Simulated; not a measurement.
# How long does HSE06 take for Li2Te?

The system is a periodic cell of composition Li2Te. A run at the HSE06 level (96 atoms, 1×1×1 k mesh) finished in 1.7 min, on one NVIDIA H100 GPU and 4 threads of an AMD EPYC 7R13 (Zen 3). Every run below took under five minutes.

Cell: 96 atoms, space group Fm-3m, edges of 12.884 Å, angles of 90°, 22.28 Å³ per atom. Single points with forces, populations and analysis of states, computed with an electronic-structure code. Settings: a 1×1×1 k mesh; no spin polarisation. Hardware for each run: one NVIDIA H100 GPU and 4 threads of an AMD EPYC 7R13 (Zen 3).
- r²SCAN (plane waves to 500 eV with PAW): 15 s; gap 2.90 eV
- HSE06 (plane waves to 420 eV with PAW): 1.7 min; gap 3.16 eV

No cost ratio is given, since the runs differ in settings.

The HSE06 run was launched with `dft run in.yaml --threads 4 --pin off --max-ram 42750MiB --runs-dir r --events-out ev --progress --plain --backend cuda --devices 0, --max-vram 37GiB`.

Each time is the wall time of a single run on a host shared with other jobs, which makes it rough. Other jobs may have used the GPU too. The times of the program are those of a development build of December 2026. Gaps are read on the k mesh, which can miss the band edges. The results hold for the settings shown, and need not be converged.
